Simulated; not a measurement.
Timings for ZnSiNHF: HF and r²SCAN

ZnSiNHF (SMILES F[Si]1[NH][Zn]1) has 5 atoms, and is taken here as neutral and with spin multiplicity 2. A run at the r²SCAN-D4/def2-SVP level (82 basis functions) finished in 6.3 s, on 1 thread of an Arm Neoverse V1.

Neighbour distances include: Zn–Si 2.51 Å, Zn–N 2.12 Å, Si–F 1.65 Å, Si–N 1.66 Å. Single points, run with an electronic-structure code. Settings: unrestricted. Each one ran with 1 thread of an Arm Neoverse V1.

Method     Basis                    Energy (hartree)  Wall time  Notes
r²SCAN-D4  def2-SVP (82 functions)  −2223.51487       6.3 s      no search from other starts
HF         STO-3G (38 functions)    −2195.39297       4.8 s

No ratio is drawn from the two times, since the runs differ in settings. ⟨S²⟩ of the unrestricted determinant reaches 1.85, against 0.75 for a pure spin state.

The r²SCAN-D4/def2-SVP run was launched with:
    dft run input.yaml --threads 1 --pin off --max-ram 2610MiB --events-out events.jsonl --progress --plain --runs-dir runs

Each time is the wall time of a single run on a host shared with other jobs, which makes it rough. The times of the program are those of a development build of December 2026. Unless noted, its times include a search for a lower state from other starts. Results belong to these settings; their convergence is not shown here.
